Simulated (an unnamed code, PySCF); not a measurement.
# Timings for C6H8O2: BLYP, CCSD(T) and more

C6H8O2 (SMILES CC1CCC(=O)C1=O) has 16 atoms, and is taken here as neutral and with spin multiplicity 1. A run at the CCSD(T)/def2-SVP level (152 basis functions) finished in 43 s in the unnamed code, on 4 threads of an Arm Neoverse V2.

Neighbour distances: C–O 1.20 to 1.21 Å, C–C 1.52 to 1.56 Å, C–H 1.10 to 1.11 Å. Single points, run with the unnamed code. Each one ran with 4 threads of an Arm Neoverse V2.

| Method | Basis | Energy (hartree) | Correlation energy (hartree) | Wall time | Notes |
| --- | --- | --- | --- | --- | --- |
| MP2 | def2-TZVPP (360 functions) | −383.16592 | −1.43770 | 9.9 s | 8 frozen orbitals |
| CCSD(T) | def2-SVP (152 functions) | −382.56188 | −1.26972 | 43 s | 8 frozen orbitals |

No cost ratio is given, since the runs differ in settings.

Another geometry was used too. Neighbour distances: C–O 1.20 Å, C–C 1.51 to 1.55 Å, C–H 1.10 to 1.11 Å. Single points, computed with PySCF 2.14.0 (with in-house routines). Settings: density fitting. Each one ran with 1 thread of an Arm Neoverse V1.

| Method | Basis | Energy (hartree) | HOMO–LUMO gap (eV) | Dipole (D) |
| --- | --- | --- | --- | --- |
| BLYP-D3(BJ) | cc-pVDZ (152 functions) | −383.79094 | 1.84 | 4.06 |
| ωB97X-D3(BJ) | ma-def2-SVP (184 functions) | −383.77400 | 9.05 | 5.16 |

Another geometry was used too. Neighbour distances: C–O 1.20 Å, C–C 1.51 to 1.54 Å, C–H 1.09 to 1.10 Å. Single point, run with the unnamed code. Settings: def2-SVP (152 functions); no search from other starts. r²SCAN-D4 took 1.9 s on 4 threads of an Arm Neoverse V2. Result: energy −383.39202 hartree.

The CCSD(T)/def2-SVP run was launched with `dft run input.yaml --threads 4 --pin off --max-ram 7830MiB --events-out events.jsonl --progress --plain --runs-dir runs`.

Times are wall-clock times, each measured once on a host shared with other jobs, which makes it rough. The unnamed code was a development build of December 2026, and later builds may differ in speed. Unless noted, its times include a search for a lower state from other starts. The results hold for the settings shown, and need not be converged.
